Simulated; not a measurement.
# What HF and r²SCAN cost for CH4CuFNSi

CH4CuFNSi has 9 atoms, and is taken here with a charge of +1 and with spin multiplicity 1. A run at the r²SCAN-D4/def2-SVP level (111 basis functions) took 4.5 s, on 2 threads of an Arm Neoverse V1.

Neighbour distances include: Cu–N 1.91 Å, Si–C 1.89 Å, C–N 1.30 Å, Cu–H 1.50 Å. No bond of normal length joins CH3CuNSi and HF, which come within 2.26 Å. Single points, computed with an electronic-structure code. Hardware for each run: 2 threads of an Arm Neoverse V1.

| Method | Basis | Energy (hartree) | Wall time | Notes |
| --- | --- | --- | --- | --- |
| r²SCAN-D4 | def2-SVP (111 functions) | −2124.11547 | 4.5 s | no search from other starts |
| HF | STO-3G (46 functions) | −2097.08747 | 2.0 s |  |

No ratio is drawn from the two times, since the runs differ in settings.

The r²SCAN-D4/def2-SVP run was launched with `dft run input.yaml --threads 2 --pin off --max-ram 4350MiB --events-out events.jsonl --progress --plain --runs-dir runs`.

Times are wall-clock times, each measured once on a shared host, where other jobs can slow it. The program was a development build of December 2026, and later builds may differ in speed. Unless noted, its times include a search for a lower state from other starts. The results hold for the settings shown, and need not be converged.
